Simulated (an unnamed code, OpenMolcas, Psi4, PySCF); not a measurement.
C2H6FIn at 15 levels of theory: results, times and hardware

C2H6FIn (SMILES C[CH](F)[InH2]) has 10 atoms, and is taken here as neutral and with spin multiplicity 1. A run at the CCSD(T)/def2-SVP level (98 basis functions) needed 48 s in the unnamed code, on 1 thread of an Arm Neoverse V2.

Neighbour distances include: In–C 2.20 Å, C–F 1.41 Å, C–C 1.50 Å, In–H 1.73 Å. Single points, computed with the unnamed code. Settings: def2-SVP (98 functions); core potential. Each one ran with 1 thread of an Arm Neoverse V2.

Method   Energy (hartree)  Correlation energy (hartree)  HOMO–LUMO gap (eV)  Wall time  Notes
PBE      −369.39243        –                             3.25                7.8 s
revPBE   −369.59490        –                             3.32                7.8 s
r²SCAN   −369.57755        –                             3.78                14 s
HF       −367.67854        –                             10.76               3.9 s
B3LYP    −369.67491        –                             4.75                9.3 s
HSE06    −369.39933        –                             4.48                9.9 s
r²SCAN0  −369.52533        –                             5.58                15 s
B2PLYP   −369.15113        –                             –                   17 s       7 frozen orbitals
MP2      −368.24073        −0.56219                      –                   4.8 s      7 frozen orbitals
RPA@PBE  −368.56887        −0.93701                      –                   21 s       7 frozen orbitals
CCSD(T)  −368.30280        −0.62426                      –                   48 s       7 frozen orbitals

At the same numerical settings on the same kind of machine, B2PLYP took about 2.2 times as long as PBE, MP2 about 0.62 times and RPA@PBE about 2.7 times. A ratio under one can come from fewer iterations or a quieter host. No ratio to PBE is drawn for CCSD(T), since the runs differ in settings. MP2 gives 90 % of the correlation energy of CCSD(T).

The geometry is the same as above. Single points, computed with PySCF 2.14.0. Settings: def2-SVP (98 functions); core potential. Each run used 1 thread of an Intel Xeon at 2.7 GHz.

Method   Energy (hartree)  Correlation energy (hartree)  HOMO–LUMO gap (eV)  Dipole (D)  Notes
PBE      −369.39243        –                             3.25                1.58
r²SCAN   −369.57755        –                             3.78                1.70
B3LYP    −369.67491        –                             4.75                1.71
CCSD(T)  −368.30280        −0.62426                      –                   –           7 frozen orbitals

The geometry is the same as above. Single points, run with OpenMolcas 26.06. Settings: def2-SVP (98 functions); core potential. Each one ran with 1 thread of an AMD EPYC 7R43 (Zen 3).

Method   Energy (hartree)  Correlation energy (hartree)  HOMO–LUMO gap (eV)  Dipole (D)  Notes
PBE      −369.39243        –                             3.25                1.58        also forces
r²SCAN   −369.57746        –                             3.78                1.70        also forces
HF       −367.67854        –                             10.76               2.11        also forces
PBE0     −369.40988        –                             5.24                1.74        also forces
B2PLYP   −369.15113        –                             –                   –           7 frozen orbitals
MP2      −368.24073        −0.56219                      –                   –           7 frozen orbitals
CCSD(T)  −368.30280        −0.62426                      –                   –           7 frozen orbitals; Cholesky decomposition

The geometry is the same as above. Single points, run with Psi4 1.11. Settings: core potential.

Method   Basis                      Energy (hartree)  Correlation energy (hartree)  HOMO–LUMO gap (eV)  Dipole (D)  Hardware                                        Notes
SVWN5    def2-SVP (98 functions)    −367.89370        –                             3.12                1.64        1 thread, AMD EPYC 7571
HF       def2-SVP (98 functions)    −367.67854        –                             10.76               2.11        1 thread, AMD EPYC 7571
PBE0-D4  def2-TZVP (179 functions)  −369.63409        –                             5.25                1.76        1 thread, Intel Xeon Platinum 8375C (Ice Lake)  density fitting
MP2      def2-SVP (98 functions)    −368.24073        −0.56219                      –                   –           1 thread, AMD EPYC 7571                         7 frozen orbitals
CCSD     def2-SVP (98 functions)    −368.28727        −0.60873                      –                   –           1 thread, AMD EPYC 7571                         7 frozen orbitals

MP2/def2-SVP gives 92 % of the correlation energy of CCSD/def2-SVP.

The CCSD(T)/def2-SVP (unnamed code) run was launched with:
    dft run molecule.yaml --threads 1 --pin off --max-ram 3480MiB --events-out events.jsonl --progress --plain --runs-dir runs

Each time is the wall time of a single run on a shared host, where other jobs can slow it. The unnamed code was a development build of December 2026, and later builds may differ in speed. Unless noted, its times include a search for a lower state from other starts. The results hold for the settings shown, and need not be converged.
